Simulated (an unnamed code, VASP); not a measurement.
# MnOs2Al at 2 levels of theory: results, times and hardware

The system is a crystal of composition MnOs2Al. A relaxation of cell and atoms at the r²SCAN level (4 atoms, 14×14×14 k mesh) needed 4.1 min in the unnamed code, on 1 thread of an Arm Neoverse V2.

Starting cell: 4 atoms, space group Fm-3m, edges of 4.238 Å, angles of 60°, 13.46 Å³ per atom. Relaxation of cell and atoms, run with the unnamed code. Further output: populations. Settings: plane waves to 500 eV with PAW; a 14×14×14 k mesh; spin-polarised. r²SCAN took 4.1 min on 1 thread of an Arm Neoverse V2. Result: relaxed volume 13.26 Å³/atom, no gap, net moment 2.14 μB.

The cell is the same as at the start above. Single point with populations and fields on a grid, run with VASP 6.6.1. Settings: plane waves to 600 eV with PAW (Al, Mn_pv, Os); a 6×6×6 k mesh; spin-polarised; PBE. Result: no gap, pressure 0.0 GPa, net moment 2.11 μB.

The r²SCAN run was launched with `dft run input.yaml --threads 1 --pin off --max-ram 2560MiB --backend cpu --events-out ev --progress --plain --runs-dir out`.

Each time is the wall time of a single run on a host shared with other jobs, which makes it rough. The times of the unnamed code are those of a development build of December 2026. With spin, its times can include a search for a lower state. Some runs may not have reached the lowest state. Results belong to these settings; their convergence is not shown here.
